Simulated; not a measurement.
What PBE and PBE0 cost for C4H10BrGa

C4H10BrGa has 16 atoms, and is taken here as neutral and with spin multiplicity 3, which need not be its ground state. A run at the PBE0-D4/def2-TZVP level (280 basis functions) finished in 17 s, on one NVIDIA H100 GPU and 2 threads of an AMD EPYC 7R13 (Zen 3). Every run below took under a minute.

Neighbour distances: Ga–Br 2.33 Å, Ga–C 1.97 Å, C–C 1.53 Å, C–H 1.10 to 1.11 Å. Single points, run with an electronic-structure code. Settings: def2-TZVP (280 functions); unrestricted; no search from other starts. Hardware for each run: one NVIDIA H100 GPU and 2 threads of an AMD EPYC 7R13 (Zen 3).

Method     Energy (hartree)  Wall time  Notes
PBE-D4     −4656.52259       14 s       started from an earlier run
r²SCAN-D4  −4657.29393       15 s       started from an earlier run
PBE0-D4    −4656.66925       17 s

No ratio to PBE-D4 is drawn for r²SCAN-D4 or PBE0-D4, because of different settings or a start from an earlier run. A busy host probably lengthened the runs of PBE-D4, r²SCAN-D4 and PBE0-D4.

The PBE0-D4 run was launched with:
    dft run in.yaml --threads 2 --pin off --events-out ev --progress --plain --max-ram 32768MiB --backend cuda --devices 0, --max-vram 18GiB

Times are wall-clock times, each measured once on a shared host, where other jobs can slow it. Other jobs may have used the GPU too. The times of the program are those of a development build of December 2026. Results belong to these settings; their convergence is not shown here.
